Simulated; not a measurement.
# What HF and r²SCAN cost for BSiPH3

BSiPH3 has 6 atoms, and is taken here with a charge of +1 and with spin multiplicity 1. A run at the r²SCAN-D4/def2-SVP level (65 basis functions) finished in 0.62 s, on 2 threads of an Intel Xeon Platinum 8375C (Ice Lake). Every run below took under ten seconds.

Neighbour distances: Si–P 2.16 Å, B–P 1.83 Å, P–H 1.39 Å, B–H 1.16 to 1.17 Å. Single points, run with an electronic-structure code. Hardware for each run: 2 threads of an Intel Xeon Platinum 8375C (Ice Lake).
- r²SCAN-D4 (def2-SVP, 65 functions; no search from other starts): 0.62 s; energy −656.83825 hartree, HOMO–LUMO gap 2.35 eV
- HF (STO-3G, 26 functions): 0.10 s; energy −648.40283 hartree

No cost ratio is given, since the runs differ in settings.

The r²SCAN-D4/def2-SVP run was launched with `dft run input.yaml --threads 2 --pin off --max-ram 4350MiB --events-out events.jsonl --progress --plain --runs-dir runs`.

Times are wall-clock times, each measured once on a host shared with other jobs, which makes it rough. The program was a development build of December 2026, and later builds may differ in speed. Unless noted, its times include a search for a lower state from other starts. The results hold for the settings shown, and need not be converged.
